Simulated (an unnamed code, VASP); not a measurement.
# How long does r²SCAN take for Au3BP2?

The system is a crystal of composition Au3BP2. A relaxation of cell and atoms at the r²SCAN+rVV10 level (6 atoms, 8×8×8 k mesh) finished in 4.5 min in the unnamed code, on 2 threads of an Arm Neoverse N1.

Starting cell: 6 atoms, space group Immm, edges of 6.084 Å, angles of 146.6°, 131.1° and 60.5°, 15.42 Å³ per atom. Relaxation of cell and atoms, computed with the unnamed code. Settings: plane waves to 500 eV with PAW; an 8×8×8 k mesh; no spin polarisation. r²SCAN+rVV10 took 4.5 min on 2 threads of an Arm Neoverse N1. Result: relaxed volume 15.72 Å³/atom, no gap.

The cell is the same as at the start above. Single point with forces and stress, run with VASP 6.6.1. Settings: plane waves to 500 eV with PAW (Au, B, P); a 6×6×6 k mesh; no spin polarisation; PBEsol. Result: no gap, pressure −0.2 GPa.

The r²SCAN+rVV10 run was launched with `dft run input.yaml --threads 2 --pin off --max-ram 2211MiB --backend cpu --events-out ev --progress --plain --runs-dir out`.

Each time is the wall time of a single run on a shared host, where other jobs can slow it. The times of the unnamed code are those of a development build of December 2026. Results belong to these settings; their convergence is not shown here.
